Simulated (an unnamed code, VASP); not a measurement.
SrHfCl6: results and run times by method

The system is a crystal of composition SrHfCl6. A relaxation of cell and atoms at the r²SCAN+rVV10 level (8 atoms, 6×6×4 k mesh) needed 57 min in VASP, with 1 MPI rank on an AMD EPYC (Zen 5).

Starting cell: 8 atoms, space group P4/mmm, edges of 4.319, 4.319 and 8.968 Å, angles of 90°, 20.91 Å³ per atom. Relaxation of cell and atoms, computed with VASP 6.6.1. Settings: plane waves to 550 eV with PAW (Cl, Hf_pv, Sr_sv); a 6×6×4 k mesh; no spin polarisation. r²SCAN+rVV10 took 57 min with 1 MPI rank on an AMD EPYC (Zen 5). Result: relaxed volume 21.27 Å³/atom, gap 0.43 eV.

The time of r²SCAN+rVV10 includes a first relaxation with PBE, which took 16 min.

Starting cell: 8 atoms, space group P4/mmm, edges of 4.876, 4.876 and 9.734 Å, angles of 90°, 28.93 Å³ per atom. Relaxation of cell and atoms, run with the unnamed code. Settings: plane waves to 420 eV with PAW; a 4×4×2 k mesh; no spin polarisation. PBEsol result: relaxed volume 20.91 Å³/atom, gap 0.17 eV.

Each step of the r²SCAN+rVV10 run was launched with:
    mpirun -np 1 vasp_std > vasp.out

Times are wall-clock times, each measured once on a host shared with other jobs, which makes it rough. Gaps are read on the k mesh, which can miss the band edges. Results belong to these settings; their convergence is not shown here.
